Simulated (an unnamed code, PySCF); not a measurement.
# What PBE0 cost for C2H4NOSi

C2H4NOSi (SMILES CO[SiH-]C#N) has 9 atoms, and is taken here with a charge of −1 and with spin multiplicity 1. An NMR calculation at the PBE0/pcSseg-1 level (112 basis functions) needed 6.4 s in PySCF, on 1 thread of an Arm Neoverse V1.

Neighbour distances include: Si–O 1.74 Å, Si–C 1.95 Å, C–O 1.38 Å, C–N 1.17 Å. NMR calculation, computed with PySCF 2.14.0 (with in-house routines). Settings: pcSseg-1 (112 functions); density fitting; continuum solvent, chloroform. PBE0 took 6.4 s on 1 thread of an Arm Neoverse V1. Result: mean C shielding 79.1 ppm, mean H shielding 27.32 ppm, HOMO–LUMO gap 5.51 eV.

Another geometry was used too. Neighbour distances include: Si–O 1.63 Å, Si–C 1.85 Å, C–O 1.42 Å, C–N 1.15 Å. Single point with forces, run with the unnamed code. Settings: def2-mTZVP (115 functions), r²SCAN50-D3(BJ)-ATM. Result: energy −497.96463 hartree.

The r²SCAN50-D3(BJ)-ATM/def2-mTZVP run was launched with `dft run in.yaml --threads 2 --pin off --events-out ev --progress --plain --max-ram 20480MiB --backend cpu`.

Each time is the wall time of a single run on a shared host, where other jobs can slow it. The unnamed code was a development build of December 2026. Results belong to these settings; their convergence is not shown here.
